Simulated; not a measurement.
# What PBE and r²SCAN cost for TlCl3

The system is a crystal of composition TlCl3. A run at the r²SCAN level (8 atoms, 6×6×8 k mesh) finished in 4.4 min, on 1 thread of an Intel Xeon Platinum 8488C (Sapphire Rapids).

Cell: 8 atoms, space group P4/mbm, edges of 7.140, 7.140 and 5.277 Å, angles of 90°, 33.62 Å³ per atom. Single points with forces, stress, bands on a path, DOS, Bader charges and populations, computed with an electronic-structure code. Settings: a 6×6×8 k mesh; no spin polarisation. Each run used 1 thread of an Intel Xeon Platinum 8488C (Sapphire Rapids).
- PBE (plane waves to 420 eV with PAW): 3.1 min; no gap, pressure 0.0 GPa, largest force 0.000 eV/Å
- r²SCAN (plane waves to 500 eV with PAW; also fields on a grid): 4.4 min; no gap, pressure −1.4 GPa, largest force 0.108 eV/Å

No ratio is drawn from the two times, since the runs differ in settings.

The r²SCAN run was launched with `dft run input.yaml --threads 1 --pin off --max-ram 2560MiB --backend cpu --events-out ev --progress --plain --runs-dir out`.

Times are wall-clock times, each measured once on a host shared with other jobs, which makes it rough. The program was a development build of December 2026, and later builds may differ in speed. The results hold for the settings shown, and need not be converged.
